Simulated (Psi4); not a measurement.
# Timings for C2H3NO: HF, MP3 and more

C2H3NO (SMILES CC([N])=O) has 7 atoms, and is taken here as neutral and with spin multiplicity 1. A run at the MP3/aug-cc-pVDZ level (119 basis functions) took 37 s in Psi4, on 1 thread of an AMD EPYC 7R43 (Zen 3). Every run below took under five minutes.

Neighbour distances: C–O 1.23 Å, C–N 1.27 Å, C–C 1.56 Å, C–H 1.09 Å. Single points, computed with Psi4 1.11.

| Method | Basis | Energy (hartree) | Correlation energy (hartree) | HOMO–LUMO gap (eV) | Dipole (D) | Wall time | Hardware | Notes |
| --- | --- | --- | --- | --- | --- | --- | --- | --- |
| HF | 3-21G (42 functions) | −205.49020 | – | 11.59 | 3.40 | 1.6 s | 1 thread, Intel Xeon 6975P-C (Granite Rapids) | also forces |
| B3LYP | 6-31G* (66 functions) | −207.84028 | – | 1.76 | 3.02 | 9.9 s | 1 thread, Intel Xeon 6975P-C (Granite Rapids) | Cartesian functions |
| HSE06 | aug-cc-pVDZ (119 functions) | −207.65053 | – | 1.46 | 3.36 | 55 s | 1 thread, Intel Xeon 6975P-C (Granite Rapids) | also forces |
| ωB97M-V | aug-cc-pVDZ (119 functions) | −207.79847 | – | 7.05 | 3.43 | 4.7 min | 1 thread, AMD EPYC 7R43 (Zen 3) |  |
| B2PLYP | aug-cc-pVDZ (119 functions) | −207.67665 | – | – | – | 51 s | 1 thread, AMD EPYC 7R43 (Zen 3) | 4 frozen orbitals; density fitting for correlation |
| MP3 | aug-cc-pVDZ (119 functions) | −207.31081 | −0.62073 | – | – | 37 s | 1 thread, AMD EPYC 7R43 (Zen 3) | 4 frozen orbitals |

No ratio to HF/3-21G is drawn for the higher levels, since the runs differ in hardware or settings.

The MP3/aug-cc-pVDZ run was launched with `python c2h3no.py`.

Times are wall-clock times, each measured once on a shared host, where other jobs can slow it. The results hold for the settings shown, and need not be converged.
